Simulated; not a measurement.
Timings for C5H7AlFN: HF and r²SCAN

C5H7AlFN (SMILES CC#CC(F)C#[N+][AlH3-]) has 15 atoms, and is taken here as neutral and with spin multiplicity 1. A run at the r²SCAN-D4/def2-SVP level (151 basis functions) needed 2.3 s, on 4 threads of an Arm Neoverse V1. Every run below took under ten seconds.

Neighbour distances include: Al–N 2.00 Å, C–F 1.38 Å, C–N 1.15 Å, C–C 1.20 to 1.46 Å. Single points, run with an electronic-structure code. Each run used 4 threads of an Arm Neoverse V1.

Method     Basis                     Energy (hartree)  Wall time  Notes
r²SCAN-D4  def2-SVP (151 functions)  −591.08637        2.3 s      no search from other starts
HF         STO-3G (51 functions)     −581.75969        0.27 s

No cost ratio is given, since the runs differ in settings.

The r²SCAN-D4/def2-SVP run was launched with:
    dft run input.yaml --threads 4 --pin off --max-ram 7830MiB --events-out events.jsonl --progress --plain --runs-dir runs

Each time is the wall time of a single run on a shared host, where other jobs can slow it. The program was a development build of December 2026, and later builds may differ in speed. Unless noted, its times include a search for a lower state from other starts. The results hold for the settings shown, and need not be converged.
